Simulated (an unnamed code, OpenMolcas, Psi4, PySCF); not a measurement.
# Timings for SiHF3: PBE, CCSD(T) and more

SiHF3 has 5 atoms, and is taken here with a charge of +1 and with spin multiplicity 2. A run at the CCSD(T)/def2-SVPD level (101 basis functions) took 2.2 min in the unnamed code, on 1 thread of an Arm Neoverse V2.

Neighbour distances: Si–F 1.57 Å, Si–H 1.46 Å. Single points, computed with the unnamed code. Settings: def2-SVPD (101 functions); unrestricted. Hardware for each run: 1 thread of an Arm Neoverse V2.

| Method | Energy (hartree) | Correlation energy (hartree) | Wall time | Notes |
| --- | --- | --- | --- | --- |
| BLYP | −588.97991 | – | 14 s |  |
| PBE | −588.56746 | – | 14 s |  |
| r²SCAN | −588.84220 | – | 30 s |  |
| HF | −587.18574 | – | 5.7 s |  |
| HSE06 | −588.55476 | – | 12 s |  |
| PBE0 | −588.57217 | – | 16 s |  |
| ωB97M-V | −588.88341 | – | 1.8 min |  |
| PBE-QIDH | −588.37395 | – | 19 s | 8 frozen orbitals |
| MP2 | −587.85940 | −0.67366 | 7.2 s | 8 frozen orbitals |
| RPA@PBE | −588.15268 | −1.04240 | 29 s | 8 frozen orbitals |
| CCSD(T) | −587.88290 | −0.69716 | 2.2 min | 8 frozen orbitals |

No ratio to PBE is drawn for the higher levels, because of different settings or searches for a lower state. MP2 gives 97 % of the correlation energy of CCSD(T).

The geometry is the same as above. Single points, run with Psi4 1.11. Settings: def2-SVPD (101 functions); unrestricted.

| Method | Energy (hartree) | Correlation energy (hartree) | Notes |
| --- | --- | --- | --- |
| PBE | −588.56745 | – |  |
| TPSS | −589.03524 | – |  |
| HF | −587.18574 | – | also forces |
| ωB97M-V | −588.88340 | – |  |
| B2PLYP | −588.64813 | – | 8 frozen orbitals; density fitting for correlation |
| MP2 | −587.85940 | −0.67366 | 8 frozen orbitals |
| MP3 | −587.84831 | −0.66256 | 8 frozen orbitals |
| CCSD | −587.86540 | −0.67966 | 8 frozen orbitals |

No ratio to PBE is drawn for the higher levels, since the runs differ in hardware or settings. MP2 gives 99 % of the correlation energy of CCSD.

The geometry is the same as above. Single points, computed with PySCF 2.14.0. Settings: def2-SVPD (101 functions); unrestricted. Each run used 1 thread of an Arm Neoverse V1.

| Method | Energy (hartree) | Notes |
| --- | --- | --- |
| PBE | −588.56746 |  |
| r²SCAN | −588.84220 |  |
| PBE0 | −588.57217 |  |
| B2PLYP | −588.64808 | 8 frozen orbitals |

The geometry is the same as above. Single points, run with OpenMolcas 26.06. Settings: def2-SVPD (101 functions); unrestricted. Hardware for each run: 1 thread of an Arm Neoverse V2.

| Method | Energy (hartree) |
| --- | --- |
| PBE | −588.56746 |
| r²SCAN | −588.84220 |
| HF | −587.18574 |
| PBE0 | −588.57217 |

The CCSD(T) run was launched with `dft run run.yaml --threads 1 --pin off --max-ram 3480MiB --events-out events.jsonl --progress --plain --runs-dir runs`.

Each time is the wall time of a single run on a shared host, where other jobs can slow it. The unnamed code was a development build of December 2026, and later builds may differ in speed. Unless noted, its times include a search for a lower state from other starts. The results hold for the settings shown, and need not be converged.
